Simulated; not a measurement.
# The cost of calculations on C2H10GaNSi

C2H10GaNSi (SMILES [CH3][Ga]([SiH3])[CH2]N) has 15 atoms, and is taken here as neutral and with spin multiplicity 1. A run at the r²SCAN-D4/def2-SVP level (142 basis functions) finished in 3.0 s, on 2 threads of an Intel Xeon Platinum 8488C (Sapphire Rapids). Every run below took under ten seconds.

Neighbour distances include: Ga–Si 2.44 Å, Ga–C 2.05 to 2.08 Å, C–N 1.48 Å, Si–H 1.48 Å. Single points, run with an electronic-structure code. Hardware for each run: 2 threads of an Intel Xeon Platinum 8488C (Sapphire Rapids).

| Method | Basis | Energy (hartree) | HOMO–LUMO gap (eV) | Wall time | Notes |
| --- | --- | --- | --- | --- | --- |
| r²SCAN-D4 | def2-SVP (142 functions) | −2350.74323 | 3.03 | 3.0 s | no search from other starts |
| HF | STO-3G (52 functions) | −2320.82858 | – | 1.2 s |  |

No cost ratio is given, since the runs differ in settings.

The r²SCAN-D4/def2-SVP run was launched with `dft run input.yaml --threads 2 --pin off --max-ram 5220MiB --events-out events.jsonl --progress --plain --runs-dir runs`.

Each time is the wall time of a single run on a shared host, where other jobs can slow it. The times of the program are those of a development build of December 2026. Unless noted, its times include a search for a lower state from other starts. Results belong to these settings; their convergence is not shown here.
